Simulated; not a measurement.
# SnCl2 at 2 levels of theory: results, times and hardware

The system is a crystal of composition SnCl2. A relaxation of cell and atoms at the r²SCAN+rVV10 level (3 atoms, 10×10×10 k mesh) took 53 s, on 2 threads of an Arm Neoverse V2. Every run below took under five minutes.

Starting cell: 3 atoms, space group I4/mmm, edges of 6.557 Å, angles of 148.6°, 148.6° and 45.1°, 25.49 Å³ per atom. Relaxation of cell and atoms, run with an electronic-structure code. Settings: plane waves to 500 eV with PAW; a 10×10×10 k mesh; no spin polarisation. r²SCAN+rVV10 took 53 s on 2 threads of an Arm Neoverse V2. Result: relaxed volume 24.64 Å³/atom, gap 2.68 eV.

Starting cell: 6 atoms, space group P1, edges of 6.622, 6.533 and 13.034 Å, angles of 148.4°, 148.7° and 44.8°, 25.55 Å³ per atom. Relaxation of cell and atoms, run with an electronic-structure code. Settings: plane waves to 420 eV with PAW; a 6×6×6 k mesh; no spin polarisation. PBEsol took 4.4 min on 2 threads of an Arm Neoverse V2. Result: relaxed volume 27.79 Å³/atom, gap 2.73 eV.

The r²SCAN+rVV10 run was launched with `dft run input.yaml --threads 2 --pin off --max-ram 2211MiB --backend cpu --events-out ev --progress --plain --runs-dir out`.

Each time is the wall time of a single run on a shared host, where other jobs can slow it. The times of the program are those of a development build of December 2026. Gaps are read on the k mesh, which can miss the band edges. The results hold for the settings shown, and need not be converged.
